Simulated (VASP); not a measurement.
# The cost of calculations on Cs

The system is a crystal of composition Cs. A run at the r²SCAN level (4 atoms, 4×4×2 k mesh) needed 16 min in VASP, with 1 MPI rank on an Intel Xeon Platinum 8488C (Sapphire Rapids).

Cell: 4 atoms, space group Cmce, edges of 10.411, 10.411 and 8.284 Å, angles of 90°, 90° and 145°, 128.74 Å³ per atom. Single points with forces and stress, run with VASP 6.6.1. Settings: plane waves to 520 eV with PAW (Cs_sv); a 4×4×2 k mesh; no spin polarisation.

| Method | Gap (eV) | Pressure (GPa) | Largest force (eV/Å) | Wall time | Hardware |
| --- | --- | --- | --- | --- | --- |
| PBEsol | none | 0.3 | 0.500 | 6.0 min | 1 MPI rank, AMD EPYC 9R14 (Zen 4) |
| r²SCAN | none | 0.3 | 0.501 | 16 min | 1 MPI rank, Intel Xeon Platinum 8488C (Sapphire Rapids) |

No cost ratio is given, since the runs differ in hardware and settings. The forces show that the atoms are well away from equilibrium. The time of r²SCAN includes a first step with PBE, which took 2.5 min.

Each step of the r²SCAN run was launched with `mpirun -np 1 vasp_std > vasp.out`.

Each time is the wall time of a single run on a shared host, where other jobs can slow it. Results belong to these settings; their convergence is not shown here.
